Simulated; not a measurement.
# The cost of calculations on NbCu3Te2Se2

The system is a crystal of composition NbCu3Te2Se2. A run at the HSE06 level (8 atoms, 4×4×4 k mesh) finished in 8.6 min, on 4 threads of an Arm Neoverse V1. Every run below took under ten minutes.

Cell: 8 atoms, space group Cmm2, edges of 5.826, 5.826 and 5.799 Å, angles of 90°, 90° and 91.4°, 24.60 Å³ per atom. Single points with forces, stress and bands on a path, computed with an electronic-structure code. Settings: a 4×4×4 k mesh; no spin polarisation. Each one ran with 4 threads of an Arm Neoverse V1.
- PBE (plane waves to 420 eV with PAW): 40 s; gap 1.01 eV, pressure 1.5 GPa, largest force 0.238 eV/Å
- r²SCAN (plane waves to 500 eV with PAW): 31 s; gap 1.16 eV, pressure 0.0 GPa, largest force 0.003 eV/Å
- HSE06 (plane waves to 420 eV with PAW; also fields on a grid): 8.6 min; gap 1.65 eV, pressure 0.4 GPa, largest force 0.277 eV/Å
- PBE0 (plane waves to 420 eV with PAW): 8.0 min; gap 2.32 eV, pressure 0.3 GPa, largest force 0.282 eV/Å

No ratio to PBE is drawn for r²SCAN, HSE06 or PBE0, since the runs differ in settings. From PBE to HSE06 the gap goes from 1.01 to 1.65 eV.

Starting cell: 8 atoms, space group Cmm2, edges of 5.876, 5.876 and 5.854 Å, angles of 90°, 90° and 91.8°, 25.25 Å³ per atom. Relaxation of cell and atoms, run with an electronic-structure code. Settings: plane waves to 500 eV with PAW; a 4×4×4 k mesh; no spin polarisation. r²SCAN took 2.0 min on 4 threads of an Arm Neoverse V1. Result: relaxed volume 24.60 Å³/atom, gap 1.16 eV.

The HSE06 run was launched with `dft run input.yaml --threads 4 --pin off --max-ram 5529MiB --backend cpu --events-out ev --progress --plain --runs-dir out`.

Each time is the wall time of a single run on a host shared with other jobs, which makes it rough. The program was a development build of December 2026, and later builds may differ in speed. Gaps are read on the k mesh, which can miss the band edges. Results belong to these settings; their convergence is not shown here.
